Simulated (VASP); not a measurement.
# How long does r²SCAN take for Ga?

The system is a periodic cell of composition Ga. A run at the r²SCAN level (1 atom, 1×1×1 k mesh) took 33 min in VASP, with 1 MPI rank on an Intel Xeon.

Cell: 1 atom, edges of 15.000, 15.500 and 16.000 Å, angles of 90°. Single points with populations, run with VASP 6.6.1. Settings: a 1×1×1 k mesh; spin-polarised; symmetry off. Hardware for each run: 1 MPI rank on an Intel Xeon.
- PBE-D3(BJ) (plane waves to 400 eV with PAW (Ga_d)): 11 min; gap 0.26 eV, net moment 1.00 μB
- PBEsol (plane waves to 400 eV with PAW (Ga_d)): 9.2 min; gap 0.23 eV, net moment 1.00 μB
- r²SCAN (plane waves to 440 eV with PAW (Ga_d)): 33 min; gap 0.72 eV, net moment 1.00 μB

No ratio to PBE-D3(BJ) is drawn for r²SCAN, since the runs differ in settings. The time of r²SCAN includes a first step with PBE, which took 16 min.

Each step of the r²SCAN run was launched with `mpirun -np 1 vasp_gam > vasp.out`.

Times are wall-clock times, each measured once on a host shared with other jobs, which makes it rough. Gaps lie between the cell's highest filled and lowest empty level on the k mesh. Results belong to these settings; their convergence is not shown here.
